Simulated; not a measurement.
# How long does HSE06 take for Zr31AsO63?

The system is a supercell of composition Zr31AsO63. A run at the HSE06 level (95 atoms, 1×1×1 k mesh) took 5.7 min, on 8 threads of an Intel Xeon Platinum 8259CL (Cascade Lake), building on an earlier run. Every run below took under ten minutes.

Cell: 95 atoms, edges of 10.241, 10.241 and 10.568 Å, angles of 90°, 11.67 Å³ per atom. Single points with forces, computed with an electronic-structure code. Settings: spin-polarised; total moment held. Each one ran with 8 threads of an Intel Xeon Platinum 8259CL (Cascade Lake).
- PBE (plane waves to 420 eV with PAW (an earlier set); 2×2×2 shifted mesh; started from an earlier run; also populations, field gradients and analysis of states): 2.7 min; gap 0.46 eV, largest force 0.076 eV/Å, net moment 1.00 μB
- r²SCAN (plane waves to 500 eV with PAW (an earlier set); 1×1×1 mesh): 41 s; gap 0.65 eV, largest force 0.495 eV/Å, net moment 1.00 μB
- HSE06 (plane waves to 420 eV with PAW (an earlier set); 1×1×1 mesh; started from an earlier run; also populations, field gradients and analysis of states): 5.7 min; gap 1.13 eV, largest force 0.709 eV/Å, net moment 1.00 μB

No ratio to PBE is drawn for r²SCAN or HSE06, since the runs differ in settings.

The HSE06 run was launched with `dft run input.yaml --threads 8 --pin off --max-ram 19783MiB --backend cpu --events-out ev --progress --plain --runs-dir out`.

Each time is the wall time of a single run on a host shared with other jobs, which makes it rough. The program was a development build of December 2026, and later builds may differ in speed. With spin, its times can include a search for a lower state. Gaps lie between the cell's highest filled and lowest empty level on the k mesh. Results belong to these settings; their convergence is not shown here.
